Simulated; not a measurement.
# HfPd2N4 at 2 levels of theory: results, times and hardware

The system is a crystal of composition HfPd2N4. A run at the r²SCAN level (14 atoms, 6×6×6 k mesh) needed 17 s, on 1 thread of an Intel Xeon 6975P-C (Granite Rapids). Every run below took under a minute.

Cell: 14 atoms, space group Fd-3m, edges of 6.198 Å, angles of 60°, 12.02 Å³ per atom. Single points with forces and stress, computed with an electronic-structure code. Settings: no spin polarisation. Each one ran with 1 thread of an Intel Xeon 6975P-C (Granite Rapids).
- PBE (plane waves to 420 eV with PAW; 4×4×4 mesh): 4.7 s; gap 1.13 eV, pressure 0.0 GPa, largest force 0.002 eV/Å
- r²SCAN (plane waves to 500 eV with PAW; 6×6×6 mesh): 17 s; gap 1.34 eV, pressure −4.4 GPa, largest force 0.056 eV/Å

No ratio is drawn from the two times, since the runs differ in settings.

The r²SCAN run was launched with `dft run input.yaml --threads 1 --pin off --max-ram 2560MiB --backend cpu --events-out ev --progress --plain --runs-dir out`.

Each time is the wall time of a single run on a shared host, where other jobs can slow it. The times of the program are those of a development build of December 2026. Gaps are read on the k mesh, which can miss the band edges. The results hold for the settings shown, and need not be converged.
